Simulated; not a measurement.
# C4H8OSeSi: results and run times by method

C4H8OSeSi (SMILES C=C[Se]C(=C)O[SiH3]) has 15 atoms, and is taken here as neutral and with spin multiplicity 1. A run at the r²SCAN-D4/def2-SVP level (160 basis functions) needed 2.1 s, on 4 threads of an Arm Neoverse V1. Every run below took under ten seconds.

Neighbour distances include: C–Se 1.90 to 1.94 Å, Si–O 1.63 Å, C–O 1.33 Å, C–C 1.32 to 1.33 Å. Single points, computed with an electronic-structure code. Hardware for each run: 4 threads of an Arm Neoverse V1.
- r²SCAN-D4 (def2-SVP, 160 functions; no search from other starts): 2.1 s; energy −2922.74552 hartree
- HF (STO-3G, 60 functions): 0.32 s; energy −2887.21002 hartree

No ratio is drawn from the two times, since the runs differ in settings.

The r²SCAN-D4/def2-SVP run was launched with `dft run input.yaml --threads 4 --pin off --max-ram 7830MiB --events-out events.jsonl --progress --plain --runs-dir runs`.

Each time is the wall time of a single run on a shared host, where other jobs can slow it. The program was a development build of December 2026, and later builds may differ in speed. Unless noted, its times include a search for a lower state from other starts. The results hold for the settings shown, and need not be converged.
